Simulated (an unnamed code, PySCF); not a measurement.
What PBE cost for C4H3

C4H3 (SMILES C#C[C+]=C) has 7 atoms, and is taken here with a charge of +1 and with spin multiplicity 1.

Neighbour distances: C–C 1.23 to 1.33 Å, C–H 1.09 to 1.10 Å. Single points, run with PySCF 2.14.0 (with in-house routines). Settings: def2-TZVP (142 functions); density fitting. Each run used 1 thread of an Arm Neoverse V2.

Method        Energy (hartree)  HOMO–LUMO gap (eV)  Wall time
LDA           −152.39712        1.96                4.7 s
PBE-D3(BJ)    −153.63915        1.99                5.6 s
M06-L         −153.82035        2.35                10 s
HF            −152.85048        10.54               0.86 s
B3LYP-D3(BJ)  −153.84830        3.62                2.5 s
LC-ωPBE       −153.68928        8.88                6.3 s
PBE0-D3(BJ)   −153.63865        4.02                2.4 s

On like hardware and at like settings, LC-ωPBE took about 1.1 times as long as PBE-D3(BJ). No ratio to PBE-D3(BJ) is drawn for M06-L, B3LYP-D3(BJ) or PBE0-D3(BJ), because of different settings or a very short run.

Neighbour distances: C–C 1.23 to 1.33 Å, C–H 1.09 to 1.10 Å. Single points, computed with the unnamed code. Hardware for each run: 1 thread of an Arm Neoverse V1.

Method   Basis                       Energy (hartree)  Correlation energy (hartree)  HOMO–LUMO gap (eV)  Notes
PBE0     def2-TZVPD (175 functions)  −153.63546        –                             4.02                also forces
CCSD(T)  def2-TZVP (142 functions)   −153.47679        −0.62626                      –                   4 frozen orbitals

The CCSD(T)/def2-TZVP run was launched with:
    dft run input.yaml --threads 1 --pin off --max-ram 2610MiB --events-out events.jsonl --progress --plain --runs-dir runs

Times are wall-clock times, each measured once on a host shared with other jobs, which makes it rough. Results belong to these settings; their convergence is not shown here.
